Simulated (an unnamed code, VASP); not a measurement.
# Ge5Si11 at 3 levels of theory: results, times and hardware

The system is a periodic cell of composition Ge5Si11. A run at the HSE06 level (64 atoms, 1×1×1 k mesh) needed 14 min in VASP, on one NVIDIA H100 GPU and 4 MPI ranks on an AMD EPYC 7R13 (Zen 3).

Cell: 64 atoms, space group P1, edges of 11.001 Å, angles of 90°, 20.80 Å³ per atom. Single points with forces and stress, run with VASP 6.6.1. Settings: a 1×1×1 k mesh; no spin polarisation.
- r²SCAN (plane waves to 550 eV with PAW (Ge_d, Si); also fields on a grid): 29 min with 1 MPI rank on an Intel Xeon; gap 0.78 eV, pressure 0.9 GPa, largest force 0.130 eV/Å
- HSE06 (plane waves to 410 eV with PAW (Ge_d, Si); PRECFOCK = Fast): 14 min on one NVIDIA H100 GPU and 4 MPI ranks on an AMD EPYC 7R13 (Zen 3); gap 1.20 eV, pressure 0.6 GPa, largest force 0.123 eV/Å

No cost ratio is given, since the runs differ in hardware and settings. The times of r²SCAN and HSE06 include a first step with PBE, which took 8.3 min and 2.8 min. A busy host probably lengthened the run of HSE06.

Starting cell: 64 atoms, space group P1, edges of 11.016 Å, angles of 90°, 20.89 Å³ per atom. Relaxation of the atoms and part of the cell, run with the unnamed code. Further output: populations. Settings: plane waves to 420 eV with PAW; a 1×1×1 shifted k mesh; no spin polarisation; symmetry off. PBEsol result: relaxed volume 20.80 Å³/atom, gap 0.99 eV.

A busy host probably lengthened the run of PBEsol.

Each step of the HSE06 run was launched with `mpirun -np 4 vasp_gam > vasp.out`.

Each time is the wall time of a single run on a shared host, where other jobs can slow it. Other jobs may have used the GPU too. The unnamed code was a development build of December 2026. Gaps are read on the k mesh, which can miss the band edges. The results hold for the settings shown, and need not be converged.
